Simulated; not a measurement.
# The cost of calculations on C3H6N2SSi

C3H6N2SSi (SMILES [SiH3]Sc1cn[nH]c1) has 13 atoms, and is taken here as neutral and with spin multiplicity 1. A run at the r²SCAN-D4/def2-SVP level (136 basis functions) needed 2.2 s, on 4 threads of an Arm Neoverse V2.

Neighbour distances include: Si–S 2.15 Å, C–S 1.76 Å, N–N 1.33 Å, C–N 1.32 to 1.35 Å. Single points, run with an electronic-structure code. Each run used 4 threads of an Arm Neoverse V2.

| Method | Basis | Energy (hartree) | Wall time | Notes |
| --- | --- | --- | --- | --- |
| r²SCAN-D4 | def2-SVP (136 functions) | −914.54355 | 2.2 s | no search from other starts |
| HF | STO-3G (49 functions) | −901.94977 | 0.18 s |  |

No ratio is drawn from the two times, since the runs differ in settings.

The r²SCAN-D4/def2-SVP run was launched with `dft run input.yaml --threads 4 --pin off --max-ram 7830MiB --events-out events.jsonl --progress --plain --runs-dir runs`.

Times are wall-clock times, each measured once on a host shared with other jobs, which makes it rough. The times of the program are those of a development build of December 2026. Unless noted, its times include a search for a lower state from other starts. Results belong to these settings; their convergence is not shown here.
